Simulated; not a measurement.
# How long does PBE0 take for Al2B3?

Al2B3 has 5 atoms, and is taken here as neutral and with spin multiplicity 2. A run at the PBE0-D4/def2-TZVP level (167 basis functions) took 88 s, on 4 threads of an Arm Neoverse V1, building on an earlier run. Every run below took under five minutes.

Neighbour distances: Al–B 1.99 to 2.19 Å, B–B 1.55 to 1.56 Å. Single points, computed with an electronic-structure code. Settings: def2-TZVP (167 functions); unrestricted; no search from other starts; started from an earlier run. Hardware for each run: 4 threads of an Arm Neoverse V1.

| Method | Energy (hartree) | Dipole (D) | Wall time | Notes |
| --- | --- | --- | --- | --- |
| PBE-D4 | −558.81626 | 1.51 | 3.7 s | also forces |
| r²SCAN-D4 | −559.08215 | – | 54 s |  |
| LC-ωPBE | −558.88733 | – | 1.7 min |  |
| PBE0-D4 | −558.84835 | – | 88 s |  |
| r²SCANh-D4 | −559.06818 | – | 47 s |  |

No ratio to PBE-D4 is drawn for the higher levels, since the runs differ in settings. ⟨S²⟩ of the unrestricted determinant reaches 1.79, against 0.75 for a pure spin state.

The PBE0-D4 run was launched with `dft run in.yaml --threads 4 --pin off --events-out ev --progress --plain --max-ram 4787MiB`.

Each time is the wall time of a single run on a shared host, where other jobs can slow it. The program was a development build of December 2026, and later builds may differ in speed. Results belong to these settings; their convergence is not shown here.
